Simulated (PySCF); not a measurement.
# The cost of calculations on C7H12GaN

C7H12GaN (SMILES [CH3][GaH-]([NH3+])[c]1ccccc1) has 21 atoms, and is taken here as neutral and with spin multiplicity 1. An NMR calculation at the PBE0/pcSseg-1 level (237 basis functions) finished in 49 s in PySCF, on 1 thread of an Arm Neoverse V2. Every run below took under five minutes.

Neighbour distances include: Ga–N 2.16 Å, Ga–C 1.99 Å, C–C 1.39 to 1.41 Å, Ga–H 1.59 Å. NMR calculations, computed with PySCF 2.14.0 (with in-house routines). Settings: pcSseg-1 (237 functions); density fitting. Hardware for each run: 1 thread of an Arm Neoverse V2.
- PBE0 (continuum solvent, tetrahydrofuran): 49 s; mean C shielding 66.2 ppm, mean H shielding 27.34 ppm, HOMO–LUMO gap 6.79 eV
- ωB97X-D: 64 s; mean C shielding 65.6 ppm, mean H shielding 27.57 ppm, HOMO–LUMO gap 10.16 eV

No cost ratio is given, since the runs differ in settings.

Times are wall-clock times, each measured once on a host shared with other jobs, which makes it rough. The results hold for the settings shown, and need not be converged.
